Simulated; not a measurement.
# HfOCl: results and run times by method

HfOCl has 3 atoms, and is taken here with a charge of +1 and with spin multiplicity 1. A run at the CCSDT(Q)/def2-SVP level (64 basis functions) finished in 8.5 s, on one NVIDIA H100 GPU and 2 threads of an AMD EPYC 7R13 (Zen 3). Every run below took under ten seconds.

Neighbour distances: Hf–Cl 2.35 Å, Hf–O 1.74 Å. Single points, run with an electronic-structure code. Settings: def2-SVP (64 functions); core potential.

| Method | Energy (hartree) | Correlation energy (hartree) | HOMO–LUMO gap (eV) | Wall time | Hardware | Notes |
| --- | --- | --- | --- | --- | --- | --- |
| PBE | −582.79062 | – | 2.55 | 1.0 s | 1 thread, AMD EPYC 7R13 (Zen 3) |  |
| r²SCAN | −582.98250 | – | – | 3.3 s | 1 thread, AMD EPYC 7R13 (Zen 3) | also forces |
| HF | −581.42205 | – | – | 2.4 s | 1 thread, AMD EPYC 7R13 (Zen 3) | unrestricted |
| B3LYP | −583.04974 | – | – | 1.6 s | 1 thread, AMD EPYC 7R13 (Zen 3) |  |
| PBE0 | −582.77590 | – | 4.74 | 1.9 s | 1 thread, AMD EPYC 7R13 (Zen 3) | also forces |
| r²SCANh | −582.95343 | – | – | 2.9 s | 1 thread, AMD EPYC 7R13 (Zen 3) |  |
| B2PLYP | −582.65585 | – | – | 2.9 s | 1 thread, AMD EPYC 7R13 (Zen 3) | 10 frozen orbitals |
| RPA@PBE | −582.01132 | −0.63496 | – | 2.2 s | 1 thread, AMD EPYC 7R13 (Zen 3) | 10 frozen orbitals |
| CCSD(T) | −581.86202 | −0.43997 | – | 4.3 s | 1 thread, AMD EPYC 7R13 (Zen 3) | 10 frozen orbitals; also forces |
| CCSDT(Q) | −581.86406 | −0.44201 | – | 8.5 s | 1 × NVIDIA H100 + 2 threads, AMD EPYC 7R13 (Zen 3) | 10 frozen orbitals |

At the same numerical settings on the same kind of machine, B3LYP took about 1.6 times as long as PBE, B2PLYP about 2.8 times and RPA@PBE about 2.1 times. No ratio to PBE is drawn for some of the others, since the runs differ in hardware or settings. CCSDT(Q) lies 2.04 millihartree below CCSD(T).

The CCSDT(Q) run was launched with `dft run in.yaml --threads 2 --pin off --events-out ev --progress --plain --max-ram 24576MiB --backend cuda --devices 0, --max-vram 18GiB`.

Times are wall-clock times, each measured once on a host shared with other jobs, which makes it rough. Other jobs may have used the GPU too. The times of the program are those of a development build of December 2026. Unless noted, its times include a search for a lower state from other starts. Results belong to these settings; their convergence is not shown here.
